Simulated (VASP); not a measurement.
# The cost of calculations on TaVCN

The system is a crystal of composition TaVCN. A run at the r²SCAN level (4 atoms, 10×10×10 k mesh) needed 37 min in VASP, with 1 MPI rank on an Intel Xeon.

Cell: 4 atoms, space group R3m, edges of 5.282 Å, angles of 33.8°, 10.15 Å³ per atom. Single points with forces, stress, populations and fields on a grid, run with VASP 6.6.1. Settings: a 10×10×10 k mesh; spin-polarised. Each one ran with 1 MPI rank on an Intel Xeon.

| Method | Basis | Gap (eV) | Pressure (GPa) | Largest force (eV/Å) | Wall time |
| --- | --- | --- | --- | --- | --- |
| LDA | PAW (C, N, Ta_pv, V_sv), 600 eV | none | −15.4 | 0.140 | 12 min |
| PBEsol | PAW (C, N, Ta_pv, V_sv), 600 eV | none | −9.7 | 0.111 | 13 min |
| r²SCAN | PAW (C, N, Ta_pv, V_sv), 660 eV | none | −4.2 | 0.172 | 37 min |

No ratio to LDA is drawn for r²SCAN, since the runs differ in settings. The time of r²SCAN includes a first step with PBE, which took 11 min.

Each step of the r²SCAN run was launched with `mpirun -np 1 vasp_std > vasp.out`.

Each time is the wall time of a single run on a host shared with other jobs, which makes it rough. The results hold for the settings shown, and need not be converged.
